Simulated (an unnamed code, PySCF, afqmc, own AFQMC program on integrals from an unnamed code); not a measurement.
Timings for BNH3: PBE, CCSDT(Q) and more

BNH3 has 5 atoms, and is taken here as neutral and with spin multiplicity 2. A run at the CCSDT(Q)/cc-pVTZ level (102 basis functions) finished in 25 s in the unnamed code, on one NVIDIA H100 GPU and 2 threads of an AMD EPYC 7R13 (Zen 3).

Neighbour distances: B–N 1.33 Å, N–H 1.00 Å, B–H 1.20 to 1.21 Å. Single points, run with the unnamed code. Settings: unrestricted.

Method    Basis                       Energy (hartree)  Correlation energy (hartree)  Wall time  Hardware                                            Notes
PBE       cc-pVTZ (102 functions)     −81.26593         –                             1.6 s      1 × NVIDIA H100 + 2 threads, AMD EPYC 7R13 (Zen 3)
r²SCAN    cc-pVTZ (102 functions)     −81.33169         –                             1.6 s      1 × NVIDIA H100 + 2 threads, AMD EPYC 7R13 (Zen 3)
HF        cc-pVTZ (102 functions)     −80.87262         –                             0.82 s     1 thread, AMD EPYC 7R13 (Zen 3)
B3LYP     cc-pVTZ (102 functions)     −81.39100         –                             1.3 s      1 × NVIDIA H100 + 2 threads, AMD EPYC 7R13 (Zen 3)
PBE0      cc-pVTZ (102 functions)     −81.27399         –                             1.4 s      1 × NVIDIA H100 + 2 threads, AMD EPYC 7R13 (Zen 3)
ωB97M-V   cc-pVTZ (102 functions)     −81.33436         –                             1.9 s      1 × NVIDIA H100 + 2 threads, AMD EPYC 7R13 (Zen 3)
B2PLYP    cc-pVTZ (102 functions)     −81.30540         –                             1.6 s      1 × NVIDIA H100 + 2 threads, AMD EPYC 7R13 (Zen 3)  2 frozen orbitals
MP2       def2-QZVPP (204 functions)  −81.18109         −0.30127                      5.0 s      1 thread, AMD EPYC 9R45 (Zen 5)                     2 frozen orbitals
RPA@PBE   cc-pVTZ (102 functions)     −81.36481         −0.52556                      2.0 s      1 × NVIDIA H100 + 2 threads, AMD EPYC 7R13 (Zen 3)  2 frozen orbitals
CCSD(T)   cc-pVTZ (102 functions)     −81.19623         −0.32361                      2.7 s      1 × NVIDIA H100 + 2 threads, AMD EPYC 7R13 (Zen 3)  2 frozen orbitals
CCSD(T)   def2-QZVPP (204 functions)  −81.22037         −0.34055                      10 s       1 × NVIDIA H100 + 1 thread, AMD EPYC 7R13 (Zen 3)   2 frozen orbitals
CCSDT(Q)  cc-pVTZ (102 functions)     −81.19795         −0.32533                      25 s       1 × NVIDIA H100 + 2 threads, AMD EPYC 7R13 (Zen 3)  2 frozen orbitals

No ratio to PBE/cc-pVTZ is drawn for the higher levels, because of different hardware or settings or searches for a lower state. CCSDT(Q)/cc-pVTZ lies 1.72 millihartree below CCSD(T)/cc-pVTZ.

The geometry is the same as above. Single points, computed with afqmc (an in-house AFQMC program). Settings: unrestricted; 11 correlated electrons; integrals made beforehand.

Method    Basis                    Energy (hartree)  Hardware                                            Notes
AFQMC/HF  cc-pVDZ (43 functions)   −81.11955         1 thread, AMD EPYC 9R45 (Zen 5)                     phaseless, with the HF trial state; statistical error 1.81 millihartree
AFQMC/HF  cc-pVTZ (102 functions)  −81.19993         1 × NVIDIA H100 + 2 threads, AMD EPYC 7R13 (Zen 3)  phaseless, with the HF trial state; statistical error 1.00 millihartree

Neighbour distances: B–N 1.33 Å, N–H 1.00 Å, B–H 1.20 to 1.21 Å. Single points, run with PySCF 2.14.0. Settings: STO-6G (13 functions); unrestricted. Each one ran with 1 thread of an AMD EPYC 9R14 (Zen 4).

Method   Energy (hartree)  Correlation energy (hartree)  Dipole (D)  Notes
PBE      −80.98087         –                             1.76
r²SCAN   −81.05675         –                             1.82
PBE0     −80.99692         –                             1.83
B2PLYP   −80.95813         –                             –           2 frozen orbitals
MP2      −80.67385         −0.07551                      –           2 frozen orbitals
CISD     −80.69886         −0.10052                      –           2 frozen orbitals
CCSD(T)  −80.70662         −0.10828                      –           2 frozen orbitals
CCSDT    −80.70739         −0.10906                      –           2 frozen orbitals

CCSDT lies 0.77 millihartree below CCSD(T).

The geometry is the same as just above. Single points, run with the unnamed code. Settings: unrestricted. Hardware for each run: 1 thread of an Arm Neoverse V1.

Method   Basis                       Energy (hartree)  Wall time  Notes
PBE      def2-TZVPP (104 functions)  −81.26892         5.4 s
full CI  STO-3G (13 functions)       −79.92002         1.5 s      2 frozen orbitals

No cost ratio is given, since the runs differ in settings.

The CCSDT(Q)/cc-pVTZ run was launched with:
    dft run in.yaml --threads 2 --pin off --events-out ev --progress --plain --max-ram 16896MiB --backend cuda --devices 0, --max-vram 18GiB

Each time is the wall time of a single run on a host shared with other jobs, which makes it rough. Other jobs may have used the GPU too. The times of the unnamed code are those of a development build of December 2026. Unless noted, its times include a search for a lower state from other starts. The results hold for the settings shown, and need not be converged.
